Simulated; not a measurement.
# Timings for C5H8S: r²SCAN, CCSD(T) and more

C5H8S (SMILES CC1C=CSC1) has 14 atoms, and is taken here as neutral and with spin multiplicity 1. A run at the CCSD(T)/def2-SVP level (128 basis functions) needed 9.0 s, on 2 threads of an Intel Xeon 6975P-C (Granite Rapids). Every run below took under a minute.

Neighbour distances: C–S 1.77 to 1.85 Å, C–C 1.34 to 1.54 Å, C–H 1.09 to 1.10 Å. Single points, computed with an electronic-structure code. Hardware for each run: 2 threads of an Intel Xeon 6975P-C (Granite Rapids).

| Method | Basis | Energy (hartree) | Correlation energy (hartree) | Wall time | Notes |
| --- | --- | --- | --- | --- | --- |
| MP2 | def2-TZVPP (309 functions) | −592.59910 | −1.01058 | 11 s | 10 frozen orbitals |
| CCSD(T) | def2-SVP (128 functions) | −592.15134 | −0.91502 | 9.0 s | 10 frozen orbitals |

No cost ratio is given, since the runs differ in settings.

Another geometry was used too. Neighbour distances: C–S 1.75 to 1.83 Å, C–C 1.32 to 1.53 Å, C–H 1.07 to 1.10 Å. Single point, run with an electronic-structure code. Settings: def2-SVP (128 functions); no search from other starts. r²SCAN-D4 took 1.5 s on 2 threads of an Intel Xeon 6975P-C (Granite Rapids). Result: energy −593.10470 hartree.

The CCSD(T)/def2-SVP run was launched with `dft run input.yaml --threads 2 --pin off --max-ram 4350MiB --events-out events.jsonl --progress --plain --runs-dir runs`.

Each time is the wall time of a single run on a host shared with other jobs, which makes it rough. The program was a development build of December 2026, and later builds may differ in speed. Unless noted, its times include a search for a lower state from other starts. Results belong to these settings; their convergence is not shown here.
